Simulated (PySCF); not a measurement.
# Timings for C5H10AlO3: WP04 and PBE0

C5H10AlO3 (SMILES O=C([O-])C1CCC[O+]1[AlH3-]) has 19 atoms, and is taken here with a charge of −1 and with spin multiplicity 1. An NMR calculation at the PBE0/pcSseg-1 level (210 basis functions) finished in 71 s in PySCF, on 1 thread of an Arm Neoverse N1. Every run below took under five minutes.

Neighbour distances include: Al–O 1.92 Å, C–O 1.24 to 1.46 Å, C–C 1.52 to 1.56 Å, Al–H 1.61 to 1.62 Å. NMR calculations, computed with PySCF 2.14.0 (with in-house routines). Settings: pcSseg-1 (210 functions); density fitting. Each one ran with 1 thread of an Arm Neoverse N1.

| Method | Mean C shielding (ppm) | Mean H shielding (ppm) | HOMO–LUMO gap (eV) | Wall time | Notes |
| --- | --- | --- | --- | --- | --- |
| PBE0 | 106.2 | 28.01 | 7.08 | 71 s | continuum solvent, water |
| WP04 | 93.3 | 28.71 | 5.75 | 75 s |  |

No ratio is drawn from the two times, since the runs differ in settings.

Times are wall-clock times, each measured once on a shared host, where other jobs can slow it. Results belong to these settings; their convergence is not shown here.
